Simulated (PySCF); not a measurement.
# C3H5ClF2O at 4 levels of theory: results, times and hardware

C3H5ClF2O (SMILES FCOCC(F)Cl) has 12 atoms, and is taken here as neutral and with spin multiplicity 1. An NMR calculation at the PBE0/pcSseg-1 level (151 basis functions) finished in 13 s in PySCF, on 1 thread of an Arm Neoverse V1. Every run below took under a minute.

Neighbour distances include: C–Cl 1.78 Å, C–F 1.36 to 1.37 Å, C–O 1.37 to 1.40 Å, C–C 1.51 Å. NMR calculations, run with PySCF 2.14.0 (with in-house routines). Settings: pcSseg-1 (151 functions); density fitting. Hardware for each run: 1 thread of an Arm Neoverse V1.

| Method | Mean C shielding (ppm) | Mean H shielding (ppm) | HOMO–LUMO gap (eV) | Wall time |
| --- | --- | --- | --- | --- |
| KT3 | 88.6 | 26.37 | 6.64 | 20 s |
| PBE | 81.8 | 26.15 | 6.49 | 19 s |
| B97-2 | 90.5 | 26.51 | 8.89 | 12 s |
| PBE0 | 90.3 | 26.41 | 9.23 | 13 s |

With matching settings and hardware, PBE0 took about 0.67 times as long as PBE. A ratio under one can come from fewer iterations or a quieter host.

Times are wall-clock times, each measured once on a host shared with other jobs, which makes it rough. Results belong to these settings; their convergence is not shown here.
